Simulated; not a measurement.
# CH3AlCa at 2 levels of theory: results, times and hardware

CH3AlCa (SMILES [CH3][Ca][Al]) has 6 atoms, and is taken here as neutral and with spin multiplicity 3, which need not be its ground state. A run at the r²SCAN-D4/def2-SVP level (71 basis functions) needed 3.6 s, on 2 threads of an Intel Xeon at 2.7 GHz. Every run below took under ten seconds.

Neighbour distances: Ca–Al 2.84 Å, Ca–C 2.36 Å, C–H 1.09 to 1.10 Å. Single points, run with an electronic-structure code. Settings: unrestricted. Each run used 2 threads of an Intel Xeon at 2.7 GHz.

| Method | Basis | Energy (hartree) | Wall time | Notes |
| --- | --- | --- | --- | --- |
| r²SCAN-D4 | def2-SVP (71 functions) | −959.54913 | 3.6 s | no search from other starts |
| HF | STO-3G (30 functions) | −947.98742 | 1.0 s |  |

No cost ratio is given, since the runs differ in settings.

The r²SCAN-D4/def2-SVP run was launched with `dft run input.yaml --threads 2 --pin off --max-ram 4350MiB --events-out events.jsonl --progress --plain --runs-dir runs`.

Each time is the wall time of a single run on a host shared with other jobs, which makes it rough. The times of the program are those of a development build of December 2026. Unless noted, its times include a search for a lower state from other starts. Results belong to these settings; their convergence is not shown here.
